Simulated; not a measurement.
# Timings for C4H6FNO2: HF and r²SCAN

C4H6FNO2 (SMILES N=C(CF)COC=O) has 14 atoms, and is taken here as neutral and with spin multiplicity 1. A run at the r²SCAN-D4/def2-SVP level (142 basis functions) finished in 1.5 s, on 4 threads of an Arm Neoverse V2. Every run below took under ten seconds.

Neighbour distances include: C–F 1.37 Å, C–O 1.19 to 1.42 Å, C–N 1.25 Å, C–C 1.50 to 1.52 Å. Single points, computed with an electronic-structure code. Each run used 4 threads of an Arm Neoverse V2.

| Method | Basis | Energy (hartree) | Wall time | Notes |
| --- | --- | --- | --- | --- |
| r²SCAN-D4 | def2-SVP (142 functions) | −460.46861 | 1.5 s | no search from other starts |
| HF | STO-3G (46 functions) | −452.50792 | 0.18 s |  |

No ratio is drawn from the two times, since the runs differ in settings.

The r²SCAN-D4/def2-SVP run was launched with `dft run input.yaml --threads 4 --pin off --max-ram 7830MiB --events-out events.jsonl --progress --plain --runs-dir runs`.

Times are wall-clock times, each measured once on a shared host, where other jobs can slow it. The program was a development build of December 2026, and later builds may differ in speed. Unless noted, its times include a search for a lower state from other starts. Results belong to these settings; their convergence is not shown here.
